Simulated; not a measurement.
# CHFSiZn at 2 levels of theory: results, times and hardware

CHFSiZn (SMILES [F][Zn-]1[C]=[SiH]1) has 5 atoms, and is taken here with a charge of −1 and with spin multiplicity 2. A run at the r²SCAN-D4/def2-SVPD level (109 basis functions) finished in 2.3 s, on 2 threads of an Intel Xeon 6975P-C (Granite Rapids). Every run below took under ten seconds.

Neighbour distances include: Zn–Si 2.67 Å, Zn–F 1.97 Å, Zn–C 1.99 Å, Si–C 1.75 Å. Single points, run with an electronic-structure code. Settings: unrestricted. Each run used 2 threads of an Intel Xeon 6975P-C (Granite Rapids).
- r²SCAN-D4 (def2-SVPD, 109 functions; no search from other starts): 2.3 s; energy −2206.84073 hartree
- HF (STO-3G, 38 functions): 7.8 s; energy −2178.72843 hartree

No ratio is drawn from the two times, since the runs differ in settings. The highest filled level lies above zero in at least one run, where the extra charge is then held only by the finite basis. ⟨S²⟩ of the unrestricted determinant reaches 3.36, against 0.75 for a pure spin state.

The r²SCAN-D4/def2-SVPD run was launched with `dft run input.yaml --threads 2 --pin off --max-ram 4350MiB --events-out events.jsonl --progress --plain --runs-dir runs`.

Times are wall-clock times, each measured once on a host shared with other jobs, which makes it rough. The times of the program are those of a development build of December 2026. Unless noted, its times include a search for a lower state from other starts. The results hold for the settings shown, and need not be converged.
